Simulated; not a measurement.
# C4H8AlB at 2 levels of theory: results, times and hardware

C4H8AlB has 14 atoms, and is taken here as neutral and with spin multiplicity 1. A run at the r²SCAN-D4/def2-SVP level (128 basis functions) finished in 1.9 s, on 2 threads of an Intel Xeon 6975P-C (Granite Rapids). Every run below took under ten seconds.

Neighbour distances include: Al–C 1.98 to 2.27 Å, C–C 1.21 to 1.45 Å, B–C 1.52 Å, Al–H 1.54 Å. Single points, computed with an electronic-structure code. Each one ran with 2 threads of an Intel Xeon 6975P-C (Granite Rapids).
- r²SCAN-D4 (def2-SVP, 128 functions; no search from other starts): 1.9 s; energy −424.08137 hartree, HOMO–LUMO gap 4.93 eV
- HF (STO-3G, 42 functions): 0.18 s; energy −417.58814 hartree

No cost ratio is given, since the runs differ in settings.

The r²SCAN-D4/def2-SVP run was launched with `dft run input.yaml --threads 2 --pin off --max-ram 5220MiB --events-out events.jsonl --progress --plain --runs-dir runs`.

Each time is the wall time of a single run on a host shared with other jobs, which makes it rough. The times of the program are those of a development build of December 2026. Unless noted, its times include a search for a lower state from other starts. Results belong to these settings; their convergence is not shown here.
